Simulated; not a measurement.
Timings for CuBr: PBE, CCSD(T) and more

CuBr (SMILES [Cu][Br]) has 2 atoms, and is taken here as neutral and with spin multiplicity 1. A run at the CCSD(T)/def2-QZVPP level (189 basis functions) took 4.4 s, on one NVIDIA H100 GPU and 2 threads of an AMD EPYC 7R13 (Zen 3).

Neighbour distances: Cu–Br 2.21 Å. Single points, computed with an electronic-structure code.

Method      Basis                       Energy (hartree)  Correlation energy (hartree)  HOMO–LUMO gap (eV)  Dipole (D)  Wall time  Hardware                                            Notes
BLYP-D4     def2-TZVPP (112 functions)  −4214.84905       –                             1.90                –           1.2 s      2 threads, AMD EPYC 7R13 (Zen 3)
revPBE-D4   def2-TZVPP (112 functions)  −4214.40374       –                             2.05                –           1.1 s      2 threads, AMD EPYC 7R13 (Zen 3)
B97M-V      def2-TZVPP (112 functions)  −4213.91426       –                             2.37                –           3.5 s      2 threads, AMD EPYC 7R13 (Zen 3)
r²SCAN-D4   def2-TZVPP (112 functions)  −4214.68930       –                             2.48                4.65        2.5 s      2 threads, AMD EPYC 7R13 (Zen 3)                    also forces
HSE06-D4    def2-TZVPP (112 functions)  −4214.18213       –                             3.53                –           1.8 s      2 threads, AMD EPYC 7R13 (Zen 3)
PBE0-D4     def2-TZVPP (112 functions)  −4214.18026       –                             4.30                –           1.6 s      2 threads, AMD EPYC 7R13 (Zen 3)
r²SCANh-D4  def2-TZVPP (112 functions)  −4214.66848       –                             3.38                –           2.5 s      2 threads, AMD EPYC 7R13 (Zen 3)
B2PLYP      def2-TZVPP (112 functions)  −4214.06117       –                             –                   –           2.6 s      2 threads, AMD EPYC 7R13 (Zen 3)                    18 frozen orbitals
RPA@PBE     def2-TZVPP (112 functions)  −4212.35905       −1.00926                      –                   –           2.7 s      2 threads, AMD EPYC 7R13 (Zen 3)                    18 frozen orbitals
CCSD(T)     def2-TZVPP (112 functions)  −4212.14412       −0.73582                      –                   –           5.5 s      2 threads, AMD EPYC 7R13 (Zen 3)                    18 frozen orbitals
CCSD(T)     def2-QZVPP (189 functions)  −4212.56559       −1.06681                      –                   –           4.4 s      1 × NVIDIA H100 + 2 threads, AMD EPYC 7R13 (Zen 3)  18 frozen orbitals

No ratio to BLYP-D4/def2-TZVPP is drawn for the higher levels, because of different hardware or settings or possibly different loads on the hosts.

Neighbour distances at the start: Cu–Br 2.19 Å. Geometry optimisations, computed with an electronic-structure code. Settings: def2-TZVPP (112 functions). Each one ran with 8 threads of an Intel Xeon Platinum 8488C (Sapphire Rapids).

Method   Energy (hartree)  Correlation energy (hartree)  Dipole (D)  Wall time  Notes
PBE      −4214.09077       –                             4.18        1.5 s
r²SCAN   −4214.68920       –                             4.58        2.1 s
HF       −4211.41029       –                             6.84        2.9 s
PBE0     −4214.17927       –                             4.98        3.0 s
MP2      −4212.52675       −1.11970                      –           3.9 s      14 frozen orbitals
CCSD(T)  −4212.45159       −1.04276                      –           61 s       14 frozen orbitals; no search from other starts

No ratio to PBE is drawn for the higher levels, because of different settings or possibly different numbers of steps.

The CCSD(T)/def2-QZVPP run was launched with:
    dft run in.yaml --threads 2 --pin off --events-out ev --progress --plain --max-ram 20480MiB --backend cuda --devices 0, --max-vram 18GiB

Times are wall-clock times, each measured once on a host shared with other jobs, which makes it rough. Other jobs may have used the GPU too. The times of the program are those of a development build of December 2026. Unless noted, its times include a search for a lower state from other starts. The results hold for the settings shown, and need not be converged.
